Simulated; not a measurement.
# MoNH at 11 levels of theory: results, times and hardware

MoNH has 3 atoms, and is taken here with a charge of +1 and with spin multiplicity 6, which need not be its ground state. A run at the CCSD(T)/def2-QZVPP level (168 basis functions) finished in 35 s, on one NVIDIA H100 GPU and 2 threads of an AMD EPYC 7R13 (Zen 3). Every run below took under five minutes.

Neighbour distances: Mo–N 2.06 Å, N–H 1.03 Å. Single points, run with an electronic-structure code. Settings: unrestricted; core potential.

| Method | Basis | Energy (hartree) | Correlation energy (hartree) | Wall time | Hardware | Notes |
| --- | --- | --- | --- | --- | --- | --- |
| PBE | def2-SVP (50 functions) | −123.00618 | – | 14 s | 1 thread, Arm Neoverse V1 |  |
| r²SCAN | def2-SVP (50 functions) | −123.06328 | – | 31 s | 1 thread, Arm Neoverse V1 | also forces |
| HF | def2-SVP (50 functions) | −122.20567 | – | 4.3 s | 1 thread, Arm Neoverse V1 |  |
| B3LYP | def2-SVP (50 functions) | −123.07080 | – | 12 s | 1 thread, Arm Neoverse V1 |  |
| r²SCANh | def2-SVP (50 functions) | −123.04283 | – | 28 s | 1 thread, Arm Neoverse V1 |  |
| ωB97M-V | def2-SVP (50 functions) | −122.93539 | – | 49 s | 1 thread, Arm Neoverse V1 | also forces |
| PBE-QIDH | def2-SVP (50 functions) | −122.78141 | – | 12 s | 1 thread, Arm Neoverse V1 | 5 frozen orbitals |
| MP2 | def2-SVP (50 functions) | −122.37068 | −0.16501 | 6.5 s | 1 thread, Arm Neoverse V1 | 5 frozen orbitals |
| RPA@PBE | def2-SVP (50 functions) | −122.54721 | −0.38850 | 15 s | 1 thread, Arm Neoverse V1 | 5 frozen orbitals |
| CCSD(T) | def2-TZVPP (101 functions) | −122.58697 | −0.29099 | 2.7 min | 1 × NVIDIA H100 + 2 threads, AMD EPYC 7R13 (Zen 3) | 5 frozen orbitals |
| CCSD(T) | def2-QZVPP (168 functions) | −122.60759 | −0.30719 | 35 s | 1 × NVIDIA H100 + 2 threads, AMD EPYC 7R13 (Zen 3) | 5 frozen orbitals |
| CCSDT(Q) | def2-SVP (50 functions) | −122.44541 | −0.24285 | 2.5 min | 1 thread, Arm Neoverse V1 | 5 frozen orbitals |

No ratio to PBE/def2-SVP is drawn for the higher levels, because of different hardware or settings or searches for a lower state. Some correlated runs don't start from the lowest Hartree–Fock determinant. ⟨S²⟩ of the unrestricted determinant reaches 9.55, against 8.75 for a pure spin state. The T1 diagnostic reaches 0.069, so coupled cluster is less dependable here than usual.

Another geometry was used too. Neighbour distances: Mo–N 1.92 Å, N–H 1.02 Å. Single points, computed with an electronic-structure code. Settings: unrestricted; core potential.

| Method | Basis | Energy (hartree) | Correlation energy (hartree) | Wall time | Hardware | Notes |
| --- | --- | --- | --- | --- | --- | --- |
| PBE | def2-SVP (50 functions) | −123.01956 | – | 9.0 s | 1 thread, Arm Neoverse V2 |  |
| RPA@PBE | def2-TZVPP (101 functions) | −122.75412 | −0.49095 | 14 s | 1 × NVIDIA H100 + 2 threads, AMD EPYC 7R13 (Zen 3) | 5 frozen orbitals |

No ratio is drawn from the two times, since the runs differ in hardware and settings. A busy host probably lengthened the run of RPA@PBE/def2-TZVPP.

The CCSD(T)/def2-QZVPP run was launched with `dft run in.yaml --threads 2 --pin off --events-out ev --progress --plain --max-ram 24576MiB --backend cuda --devices 0, --max-vram 18GiB`.

Times are wall-clock times, each measured once on a host shared with other jobs, which makes it rough. Other jobs may have used the GPU too. The program was a development build of December 2026, and later builds may differ in speed. Unless noted, its times include a search for a lower state from other starts. The results hold for the settings shown, and need not be converged.
